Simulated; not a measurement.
HfO3: results and run times by method

HfO3 has 4 atoms, and is taken here with a charge of −1 and with spin multiplicity 2. A run at the CCSD(T)/def2-TZVPD level (163 basis functions) needed 7.5 min, on 4 threads of an Arm Neoverse V2, building on an earlier run. Every run below took under ten minutes.

Neighbour distances: Hf–O 1.88 to 1.91 Å. Single points, run with an electronic-structure code. Settings: def2-TZVPD (163 functions); unrestricted; no search from other starts; core potential; started from an earlier run. Each one ran with 4 threads of an Arm Neoverse V2.

Method      Energy (hartree)  Correlation energy (hartree)  Wall time  Notes
PBE-D4      −273.70950        –                             4.0 s
r²SCAN-D4   −273.81522        –                             12 s
HSE06-D4    −273.61840        –                             7.0 s
r²SCAN0-D4  −273.70665        –                             13 s
ωB97M-V     −273.73963        –                             29 s
B2PLYP      −273.63934        –                             8.5 s      3 frozen orbitals
RPA@PBE     −273.64778        −1.55504                      5.0 s      3 frozen orbitals
CCSD(T)     −273.25352        −1.02434                      7.5 min    3 frozen orbitals

No ratio to PBE-D4 is drawn for the higher levels, because of different settings or a start from an earlier run.

The CCSD(T) run was launched with:
    dft run in.yaml --threads 4 --pin off --events-out ev --progress --plain --max-ram 3916MiB

Times are wall-clock times, each measured once on a shared host, where other jobs can slow it. The times of the program are those of a development build of December 2026. The results hold for the settings shown, and need not be converged.
